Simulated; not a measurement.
# C3H7FOSi: results and run times by method

C3H7FOSi (SMILES FC1COC1[SiH3]) has 13 atoms, and is taken here as neutral and with spin multiplicity 1. A run at the CCSD(T)/def2-SVP level (123 basis functions) finished in 22 s, on 2 threads of an Intel Xeon Platinum 8488C (Sapphire Rapids). Every run below took under a minute.

Neighbour distances include: Si–C 1.91 Å, C–F 1.38 Å, C–O 1.44 to 1.46 Å, C–C 1.53 to 1.54 Å. Single points, run with an electronic-structure code. Each run used 2 threads of an Intel Xeon Platinum 8488C (Sapphire Rapids).

| Method | Basis | Energy (hartree) | Correlation energy (hartree) | Wall time | Notes |
| --- | --- | --- | --- | --- | --- |
| MP2 | def2-TZVPP (295 functions) | −582.08805 | −1.10434 | 14 s | 10 frozen orbitals |
| CCSD(T) | def2-SVP (123 functions) | −581.49094 | −0.95617 | 22 s | 10 frozen orbitals |

No cost ratio is given, since the runs differ in settings.

Another geometry was used too. Neighbour distances include: Si–C 1.90 Å, C–F 1.37 Å, C–O 1.42 to 1.45 Å, C–C 1.53 Å. Single point, run with an electronic-structure code. Settings: def2-SVP (123 functions); no search from other starts. r²SCAN-D4 took 2.3 s on 2 threads of an Intel Xeon Platinum 8488C (Sapphire Rapids). Result: energy −582.53324 hartree, HOMO–LUMO gap 6.32 eV.

The CCSD(T)/def2-SVP run was launched with `dft run input.yaml --threads 2 --pin off --max-ram 5220MiB --events-out events.jsonl --progress --plain --runs-dir runs`.

Each time is the wall time of a single run on a shared host, where other jobs can slow it. The times of the program are those of a development build of December 2026. Unless noted, its times include a search for a lower state from other starts. Results belong to these settings; their convergence is not shown here.
